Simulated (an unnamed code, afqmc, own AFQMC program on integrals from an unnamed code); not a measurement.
# Timings for CH3Si: PBE, CCSDT(Q) and more

CH3Si has 5 atoms, and is taken here with a charge of +1 and with spin multiplicity 3, which need not be its ground state. A run at the CCSDT(Q)/cc-pVTZ level (106 basis functions) finished in 57 s in the unnamed code, on one NVIDIA H100 GPU and 2 threads of an AMD EPYC 7R13 (Zen 3).

Neighbour distances: Si–C 1.89 Å, Si–H 1.49 Å. Single points, run with the unnamed code. Settings: unrestricted.

| Method | Basis | Energy (hartree) | Correlation energy (hartree) | Wall time | Hardware | Notes |
| --- | --- | --- | --- | --- | --- | --- |
| PBE | cc-pVTZ (106 functions) | −328.63152 | – | 11 s | 1 × NVIDIA H100 + 2 threads, AMD EPYC 7R13 (Zen 3) |  |
| r²SCAN | cc-pVTZ (106 functions) | −328.79427 | – | 10 s | 1 thread, AMD EPYC 7R13 (Zen 3) |  |
| HF | cc-pVTZ (106 functions) | −328.07457 | – | 2.8 s | 1 thread, AMD EPYC 7R13 (Zen 3) |  |
| B3LYP | cc-pVTZ (106 functions) | −328.86658 | – | 3.0 s | 1 × NVIDIA H100 + 2 threads, AMD EPYC 7R13 (Zen 3) |  |
| PBE0 | cc-pVTZ (106 functions) | −328.66485 | – | 3.9 s | 1 thread, AMD EPYC 7R13 (Zen 3) |  |
| ωB97X-V | cc-pVTZ (106 functions) | −328.77788 | – | 4.3 s | 1 × NVIDIA H100 + 2 threads, AMD EPYC 7R13 (Zen 3) |  |
| B2PLYP | cc-pVTZ (106 functions) | −328.68219 | – | 6.0 s | 1 × NVIDIA H100 + 2 threads, AMD EPYC 7R13 (Zen 3) | 6 frozen orbitals |
| MP2 | def2-mTZVP (50 functions) | −328.18335 | −0.12792 | 1.8 s | 1 thread, Arm Neoverse V1 | 6 frozen orbitals; also forces |
| RPA@PBE | cc-pVTZ (106 functions) | −328.46660 | −0.43726 | 10 s | 1 × NVIDIA H100 + 2 threads, AMD EPYC 7R13 (Zen 3) | 6 frozen orbitals |
| CCSD(T) | cc-pVTZ (106 functions) | −328.30695 | −0.23237 | 33 s | 1 × NVIDIA H100 + 2 threads, AMD EPYC 7R13 (Zen 3) | 6 frozen orbitals; also forces |
| CCSD(T) | def2-QZVPP (217 functions) | −328.32790 | −0.24356 | 20 s | 1 × NVIDIA H100 + 1 thread, AMD EPYC 7R13 (Zen 3) | 6 frozen orbitals |
| CCSDT(Q) | cc-pVTZ (106 functions) | −328.30926 | −0.23468 | 57 s | 1 × NVIDIA H100 + 2 threads, AMD EPYC 7R13 (Zen 3) | 6 frozen orbitals |

No ratio to PBE/cc-pVTZ is drawn for the higher levels, because of different hardware or settings or searches for a lower state. CCSDT(Q)/cc-pVTZ lies 2.31 millihartree below CCSD(T)/cc-pVTZ.

The geometry is the same as above. Single point, computed with afqmc (an in-house AFQMC program). Settings: cc-pVTZ (106 functions); unrestricted; 10 correlated electrons; integrals made beforehand; AFQMC/HF (phaseless, with the HF trial state; statistical error 0.90 millihartree). Result: energy −328.30952 hartree.

The CCSDT(Q)/cc-pVTZ run was launched with `dft run in.yaml --threads 2 --pin off --events-out ev --progress --plain --max-ram 24576MiB --backend cuda --devices 0, --max-vram 18GiB`.

Each time is the wall time of a single run on a shared host, where other jobs can slow it. Other jobs may have used the GPU too. The times of the unnamed code are those of a development build of December 2026. Unless noted, its times include a search for a lower state from other starts. Results belong to these settings; their convergence is not shown here.
